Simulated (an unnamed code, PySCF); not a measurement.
# The cost of calculations on C4H8S

C4H8S (SMILES CC1(C)CS1) has 13 atoms, and is taken here as neutral and with spin multiplicity 1. A run at the MP2/def2-TZVPP level (278 basis functions) finished in 9.0 s in the unnamed code, on 2 threads of an Intel Xeon at 2.7 GHz.

Neighbour distances: C–S 1.81 to 1.82 Å, C–C 1.48 to 1.51 Å, C–H 1.09 to 1.10 Å. NMR calculations, run with PySCF 2.14.0 (with in-house routines). Settings: pcSseg-2 (299 functions); density fitting. Each one ran with 1 thread of an Arm Neoverse V1.

| Method | Mean C shielding (ppm) | Mean H shielding (ppm) | HOMO–LUMO gap (eV) | Notes |
| --- | --- | --- | --- | --- |
| KT3 | 146.7 | 29.86 | 4.42 |  |
| B97-2 | 148.8 | 29.92 | 6.24 |  |
| PBE0 | 149.3 | 29.81 | 6.52 | also field gradients |
| ωB97X-D | 149.8 | 29.95 | 10.14 |  |

With matching settings and hardware, ωB97X-D took about as long as KT3. No ratio to KT3 is drawn for PBE0, since the runs differ in settings.

Another geometry was used too. Neighbour distances: C–S 1.81 to 1.83 Å, C–C 1.48 to 1.51 Å, C–H 1.10 Å. Single points, computed with the unnamed code. Each one ran with 2 threads of an Intel Xeon at 2.7 GHz.

| Method | Basis | Energy (hartree) | Correlation energy (hartree) | Wall time | Notes |
| --- | --- | --- | --- | --- | --- |
| MP2 | def2-TZVPP (278 functions) | −554.57940 | −0.86947 | 9.0 s | 9 frozen orbitals |
| CCSD(T) | def2-SVP (114 functions) | −554.18671 | −0.78473 | 12 s | 9 frozen orbitals |

No ratio is drawn from the two times, since the runs differ in settings.

Another geometry was used too. Neighbour distances: C–S 1.80 to 1.82 Å, C–C 1.48 to 1.51 Å, C–H 1.08 to 1.09 Å. Single point, run with the unnamed code. Settings: def2-SVP (114 functions); no search from other starts. r²SCAN-D4 took 2.0 s on 2 threads of an Intel Xeon at 2.7 GHz. Result: energy −555.05445 hartree.

The MP2/def2-TZVPP run was launched with `dft run input.yaml --threads 2 --pin off --max-ram 4350MiB --events-out events.jsonl --progress --plain --runs-dir runs`.

Times are wall-clock times, each measured once on a host shared with other jobs, which makes it rough. The unnamed code was a development build of December 2026, and later builds may differ in speed. Unless noted, its times include a search for a lower state from other starts. The results hold for the settings shown, and need not be converged.
